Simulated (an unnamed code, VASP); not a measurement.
# NaPF6 at 2 levels of theory: results, times and hardware

The system is a crystal of composition NaPF6. A relaxation of cell and atoms at the r²SCAN+rVV10 level (8 atoms, 6×6×4 k mesh) finished in 78 min in VASP, with 1 MPI rank on an AMD EPYC (Zen 5).

Starting cell: 8 atoms, space group P4/mmm, edges of 3.481, 3.481 and 7.420 Å, angles of 90°, 11.24 Å³ per atom. Relaxation of cell and atoms, run with VASP 6.6.1. Settings: plane waves to 660 eV with PAW (F, Na_pv, P); a 6×6×4 k mesh; no spin polarisation. r²SCAN+rVV10 took 78 min with 1 MPI rank on an AMD EPYC (Zen 5). Result: relaxed volume 10.32 Å³/atom, no gap.

The time of r²SCAN+rVV10 includes a first relaxation with PBE, which took 14 min.

Starting cell: 8 atoms, space group P4/mmm, edges of 3.801, 3.801 and 7.495 Å, angles of 90°, 13.54 Å³ per atom. Relaxation of cell and atoms, run with the unnamed code. Settings: plane waves to 420 eV with PAW; a 6×6×4 k mesh; no spin polarisation; PBEsol. Result: relaxed volume 11.24 Å³/atom, no gap.

Each step of the r²SCAN+rVV10 run was launched with `mpirun -np 1 vasp_std > vasp.out`.

Each time is the wall time of a single run on a host shared with other jobs, which makes it rough. Results belong to these settings; their convergence is not shown here.
